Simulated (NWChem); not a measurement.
# CH5FO2Ti at 3 levels of theory: results, times and hardware

CH5FO2Ti (SMILES [CH3][Ti]([OH])([OH])[F]) has 10 atoms, and is taken here as neutral and with spin multiplicity 1. A run at the MP2/def2-SVP level (112 basis functions) finished in 2.4 min in NWChem, on 1 thread of an Intel Xeon Platinum 8259CL (Cascade Lake). Every run below took under five minutes.

Neighbour distances include: Ti–F 1.77 Å, Ti–O 1.78 to 1.79 Å, Ti–C 2.06 Å, O–H 0.96 Å. Single points with forces, run with NWChem 7.3.0.

| Method | Basis | Energy (hartree) | Correlation energy (hartree) | HOMO–LUMO gap (eV) | Dipole (D) | Wall time | Hardware | Notes |
| --- | --- | --- | --- | --- | --- | --- | --- | --- |
| HF | 3-21G (73 functions) | −1132.81759 | – | 12.84 | 2.92 | 10 s | 1 thread, Intel Xeon Platinum 8488C (Sapphire Rapids) |  |
| B3LYP | 6-31G* (109 functions) | −1141.00838 | – | 6.03 | 2.58 | 60 s | 1 thread, Intel Xeon Platinum 8488C (Sapphire Rapids) | Cartesian functions |
| MP2 | def2-SVP (112 functions) | −1139.18768 | −1.02494 | – | – | 2.4 min | 1 thread, Intel Xeon Platinum 8259CL (Cascade Lake) | 9 frozen orbitals |

No ratio to HF/3-21G is drawn for B3LYP/6-31G* or MP2/def2-SVP, since the runs differ in hardware or settings.

The MP2/def2-SVP run was launched with `nwchem ch5fo2ti.nw > ch5fo2ti.out`.

Times are wall-clock times, each measured once on a host shared with other jobs, which makes it rough. Results belong to these settings; their convergence is not shown here.
